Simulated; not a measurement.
Li2Cl3: results and run times by method

Li2Cl3 has 5 atoms, and is taken here with a charge of −1 and with spin multiplicity 1. A run at the CCSD(T)/def2-TZVPPD level (197 basis functions) needed 12 s, on 4 threads of an AMD EPYC 9R45 (Zen 5), building on an earlier run.

Neighbour distances: Li–Cl 2.11 to 2.20 Å. Single points, computed with an electronic-structure code. Settings: no search from other starts; started from an earlier run. Each one ran with 4 threads of an AMD EPYC 9R45 (Zen 5).

Method     Basis                        Energy (hartree)  Correlation energy (hartree)  HOMO–LUMO gap (eV)  Wall time  Notes
LDA        def2-TZVPD (172 functions)   −1391.30289       –                             4.84                0.35 s
PBE-D4     def2-TZVPD (172 functions)   −1395.43670       –                             4.77                0.55 s
r²SCAN-D4  def2-TZVPD (172 functions)   −1395.94871       –                             5.62                0.90 s
PBE0-D4    def2-TZVPD (172 functions)   −1395.55799       –                             6.59                0.75 s
ωB97X-V    def2-TZVPD (172 functions)   −1395.83611       –                             9.95                1.5 s
PBE-QIDH   def2-TZVPD (172 functions)   −1395.31500       –                             –                   1.1 s      15 frozen orbitals
MP2        def2-TZVPD (172 functions)   −1394.46144       −0.66265                      –                   0.50 s     15 frozen orbitals
RPA@PBE    def2-TZVPD (172 functions)   −1394.88076       −1.11652                      –                   1.0 s      15 frozen orbitals
CCSD(T)    def2-TZVPPD (197 functions)  −1394.56021       −0.75961                      –                   12 s       15 frozen orbitals

No ratio to PBE-D4/def2-TZVPD is drawn for the higher levels, because of different settings or a start from an earlier run.

The CCSD(T)/def2-TZVPPD run was launched with:
    dft run in.yaml --threads 4 --pin off --events-out ev --progress --plain --max-ram 3916MiB

Times are wall-clock times, each measured once on a host shared with other jobs, which makes it rough. The program was a development build of December 2026, and later builds may differ in speed. The results hold for the settings shown, and need not be converged.
